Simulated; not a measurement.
# CH4OSe: results and run times by method

CH4OSe has 7 atoms, and is taken here as neutral and with spin multiplicity 1. A run at the r²SCAN-D4/def2-SVP level (80 basis functions) needed 1.3 s, on 2 threads of an Arm Neoverse V1.

Neighbour distances: Se–O 1.81 Å, C–O 1.26 Å, C–H 1.08 Å. No bond of normal length joins CH2OSe, H and H, which come within 0.79 Å. Single points, computed with an electronic-structure code. Each run used 2 threads of an Arm Neoverse V1.

| Method | Basis | Energy (hartree) | Wall time | Notes |
| --- | --- | --- | --- | --- |
| r²SCAN-D4 | def2-SVP (80 functions) | −2516.71489 | 1.3 s | no search from other starts |
| HF | STO-3G (32 functions) | −2486.95768 | 0.14 s |  |

No ratio is drawn from the two times, since the runs differ in settings.

The r²SCAN-D4/def2-SVP run was launched with `dft run input.yaml --threads 2 --pin off --max-ram 4350MiB --events-out events.jsonl --progress --plain --runs-dir runs`.

Times are wall-clock times, each measured once on a shared host, where other jobs can slow it. The program was a development build of December 2026, and later builds may differ in speed. Unless noted, its times include a search for a lower state from other starts. Results belong to these settings; their convergence is not shown here.
